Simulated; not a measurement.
Timings for CH2OZn: HF and r²SCAN

CH2OZn has 5 atoms, and is taken here as neutral and with spin multiplicity 1. A run at the r²SCAN-D4/def2-SVP level (69 basis functions) needed 1.9 s, on 1 thread of an Arm Neoverse V2. Every run below took under ten seconds.

Neighbour distances: Zn–O 2.09 Å, C–O 1.23 Å, C–H 1.09 Å. Single points, run with an electronic-structure code. Each one ran with 1 thread of an Arm Neoverse V2.

Method     Basis                    Energy (hartree)  Wall time  Notes
r²SCAN-D4  def2-SVP (69 functions)  −1893.44814       1.9 s      no search from other starts
HF         STO-3G (30 functions)    −1869.54023       1.3 s

No cost ratio is given, since the runs differ in settings.

The r²SCAN-D4/def2-SVP run was launched with:
    dft run input.yaml --threads 1 --pin off --max-ram 2610MiB --events-out events.jsonl --progress --plain --runs-dir runs

Each time is the wall time of a single run on a shared host, where other jobs can slow it. The program was a development build of December 2026, and later builds may differ in speed. Unless noted, its times include a search for a lower state from other starts. The results hold for the settings shown, and need not be converged.
